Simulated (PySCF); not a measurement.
# How long does PBE0 take for C3H4O2Si?

C3H4O2Si (SMILES C#CC(=O)O[SiH3]) has 10 atoms, and is taken here as neutral and with spin multiplicity 1. An NMR calculation at the PBE0/def2-TZVP level (216 basis functions) needed 15 s in PySCF, on 1 thread of an Arm Neoverse V2.

Neighbour distances include: Si–O 1.64 Å, C–O 1.20 to 1.33 Å, C–C 1.20 to 1.45 Å, Si–H 1.45 to 1.46 Å. NMR calculation, run with PySCF 2.14.0 (with in-house routines). Settings: def2-TZVP (216 functions); density fitting. PBE0 took 15 s on 1 thread of an Arm Neoverse V2. Result: mean C shielding 84.9 ppm, mean H shielding 27.30 ppm, HOMO–LUMO gap 6.78 eV.

Another geometry was used too. Neighbour distances include: Si–O 1.72 Å, C–O 1.21 to 1.34 Å, C–C 1.21 to 1.45 Å, Si–H 1.48 Å. NMR calculation, computed with PySCF 2.14.0 (with in-house routines). Settings: pcSseg-1 (129 functions); density fitting. PBE took 13 s on 1 thread of an Arm Neoverse V1. Result: mean C shielding 76.7 ppm, mean H shielding 26.87 ppm, HOMO–LUMO gap 4.29 eV.

Times are wall-clock times, each measured once on a host shared with other jobs, which makes it rough. The results hold for the settings shown, and need not be converged.
